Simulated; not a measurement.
# What BLYP and CCSD(T) cost for C2H6AlClO

C2H6AlClO has 11 atoms, and is taken here as neutral and with spin multiplicity 1. A run at the CCSD(T)/def2-TZVPP level (261 basis functions) took 46 s, on 4 threads of an Intel Xeon 6975P-C (Granite Rapids).

Neighbour distances include: Al–Cl 2.24 Å, Al–C 2.02 Å, C–O 1.28 to 1.43 Å, Al–H 1.58 to 1.59 Å. Single points, computed with an electronic-structure code. Each one ran with 4 threads of an Intel Xeon 6975P-C (Granite Rapids).

| Method | Basis | Energy (hartree) | Correlation energy (hartree) | HOMO–LUMO gap (eV) | Dipole (D) | Wall time | Notes |
| --- | --- | --- | --- | --- | --- | --- | --- |
| BLYP-D4 | def2-TZVPP (261 functions) | −857.70994 | – | 3.25 | – | 1.1 s |  |
| revPBE-D4 | def2-TZVPP (261 functions) | −857.58319 | – | 3.26 | – | 1.1 s |  |
| B97M-V | def2-TZVPP (261 functions) | −857.55267 | – | 3.81 | – | 4.2 s |  |
| r²SCAN-D4 | def2-TZVPP (261 functions) | −857.60311 | – | 3.70 | 5.64 | 2.4 s | also forces |
| HSE06-D4 | def2-TZVPP (261 functions) | −857.28058 | – | 4.69 | – | 1.9 s |  |
| LC-ωPBE | def2-TZVPP (261 functions) | −857.43611 | – | 10.55 | – | 1.6 s |  |
| PBE0-D4 | def2-TZVPP (261 functions) | −857.30300 | – | 5.47 | – | 1.8 s |  |
| PBE-QIDH | def2-TZVPP (261 functions) | −857.10050 | – | – | – | 3.1 s | 13 frozen orbitals |
| MP2 | def2-QZVPP (491 functions) | −856.51623 | −0.90618 | – | – | 13 s | 13 frozen orbitals |
| RPA@PBE | def2-TZVPP (261 functions) | −856.93659 | −1.42555 | – | – | 2.9 s | 13 frozen orbitals |
| CCSD(T) | def2-TZVPP (261 functions) | −856.51365 | −0.93095 | – | – | 46 s | 13 frozen orbitals |

With matching settings and hardware, PBE-QIDH/def2-TZVPP took about 2.7 times as long as BLYP-D4/def2-TZVPP, RPA@PBE/def2-TZVPP about 2.5 times and CCSD(T)/def2-TZVPP about 40 times. No ratio to BLYP-D4/def2-TZVPP is drawn for r²SCAN-D4/def2-TZVPP or MP2/def2-QZVPP, since the runs differ in settings.

The CCSD(T)/def2-TZVPP run was launched with `dft run in.yaml --threads 4 --pin off --events-out ev --progress --plain --max-ram 10444MiB`.

Times are wall-clock times, each measured once on a shared host, where other jobs can slow it. The times of the program are those of a development build of December 2026. Unless noted, its times include a search for a lower state from other starts. The results hold for the settings shown, and need not be converged.
